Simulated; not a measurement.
# C4H6O4S at 4 levels of theory: results, times and hardware

C4H6O4S (SMILES O=C(O)C1CCS1(=O)=O) has 15 atoms, and is taken here as neutral and with spin multiplicity 1. A run at the CCSD(T)/def2-SVP level (160 basis functions) needed 28 s, on 4 threads of an AMD EPYC 9R45 (Zen 5). Every run below took under a minute.

Neighbour distances include: S–O 1.48 Å, C–S 1.85 to 1.90 Å, C–O 1.22 to 1.35 Å, C–C 1.51 to 1.55 Å. Single points, run with an electronic-structure code. Each run used 4 threads of an AMD EPYC 9R45 (Zen 5).
- PBE0 (def2-SVPD, 247 functions; also forces): 3.9 s; energy −854.00729 hartree, HOMO–LUMO gap 7.08 eV, dipole 3.71 D
- MP2 (def2-TZVPP, 374 functions; 13 frozen orbitals): 6.0 s; energy −853.88577 hartree, correlation energy −1.79169 hartree
- CCSD(T) (def2-SVP, 160 functions; 13 frozen orbitals): 28 s; energy −852.87344 hartree, correlation energy −1.51618 hartree

No ratio to PBE0/def2-SVPD is drawn for MP2/def2-TZVPP or CCSD(T)/def2-SVP, since the runs differ in settings.

Another geometry was used too. Neighbour distances include: S–O 1.43 Å, C–S 1.83 to 1.86 Å, C–O 1.20 to 1.34 Å, C–C 1.49 to 1.53 Å. Single point, run with an electronic-structure code. Settings: def2-SVP (160 functions); no search from other starts. r²SCAN-D4 took 1.1 s on 4 threads of an AMD EPYC 9R45 (Zen 5). Result: energy −854.33025 hartree.

The CCSD(T)/def2-SVP run was launched with `dft run input.yaml --threads 4 --pin off --max-ram 7830MiB --events-out events.jsonl --progress --plain --runs-dir runs`.

Each time is the wall time of a single run on a shared host, where other jobs can slow it. The program was a development build of December 2026, and later builds may differ in speed. Unless noted, its times include a search for a lower state from other starts. Results belong to these settings; their convergence is not shown here.
